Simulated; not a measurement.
# How long does r²SCAN take for Hf9Ta8N8O21?

The system is an interface cell of composition Hf9Ta8N8O21. A relaxation of the atoms at the r²SCAN+rVV10 level (46 atoms, 9×9×1 k mesh) finished in 63 s, on one NVIDIA H100 GPU and 4 threads of an AMD EPYC 7R13 (Zen 3). Every run below took under five minutes.

Starting cell: 46 atoms, edges of 6.182, 6.182 and 26.877 Å, angles of 90°, 90° and 120°. Relaxation of the atoms, computed with an electronic-structure code. Settings: plane waves to 500 eV with PAW (an earlier set); a 9×9×1 k mesh; no spin polarisation. r²SCAN+rVV10 took 63 s on one NVIDIA H100 GPU and 4 threads of an AMD EPYC 7R13 (Zen 3). Result: no gap.

Another structure of this composition, at the start: 46 atoms, edges of 6.214, 6.214 and 26.920 Å, angles of 90°, 90° and 120°. Relaxation of the atoms, run with an electronic-structure code. Settings: plane waves to 420 eV with PAW (an earlier set); a 6×6×1 k mesh; no spin polarisation. PBE-D3(BJ) took 61 s on one NVIDIA H100 GPU and 4 threads of an AMD EPYC 7R13 (Zen 3). Result: no gap.

Each time is the wall time of a single run on a shared host, where other jobs can slow it. Other jobs may have used the GPU too. The program was a development build of December 2026, and later builds may differ in speed. Results belong to these settings; their convergence is not shown here.
